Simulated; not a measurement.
C6H9Cl at 3 levels of theory: results, times and hardware

C6H9Cl (SMILES CC1(Cl)CC=CC1) has 16 atoms, and is taken here as neutral and with spin multiplicity 1. A run at the CCSD(T)/def2-SVP level (147 basis functions) took 31 s, on 4 threads of an Arm Neoverse V2. Every run below took under a minute.

Neighbour distances: C–Cl 1.85 Å, C–C 1.34 to 1.55 Å, C–H 1.09 to 1.11 Å. Single points, computed with an electronic-structure code. Hardware for each run: 4 threads of an Arm Neoverse V2.

Method   Basis                       Energy (hartree)  Correlation energy (hartree)  Wall time  Notes
MP2      def2-TZVPP (354 functions)  −693.22111        −1.19280                      11 s       11 frozen orbitals
CCSD(T)  def2-SVP (147 functions)    −692.68701        −1.06844                      31 s       11 frozen orbitals

No ratio is drawn from the two times, since the runs differ in settings.

Another geometry was used too. Neighbour distances: C–Cl 1.81 Å, C–C 1.32 to 1.54 Å, C–H 1.08 to 1.09 Å. Single point, computed with an electronic-structure code. Settings: def2-SVP (147 functions); no search from other starts. r²SCAN-D4 took 2.1 s on 4 threads of an Arm Neoverse V2. Result: energy −693.75572 hartree.

The CCSD(T)/def2-SVP run was launched with:
    dft run input.yaml --threads 4 --pin off --max-ram 7830MiB --events-out events.jsonl --progress --plain --runs-dir runs

Each time is the wall time of a single run on a host shared with other jobs, which makes it rough. The times of the program are those of a development build of December 2026. Unless noted, its times include a search for a lower state from other starts. The results hold for the settings shown, and need not be converged.
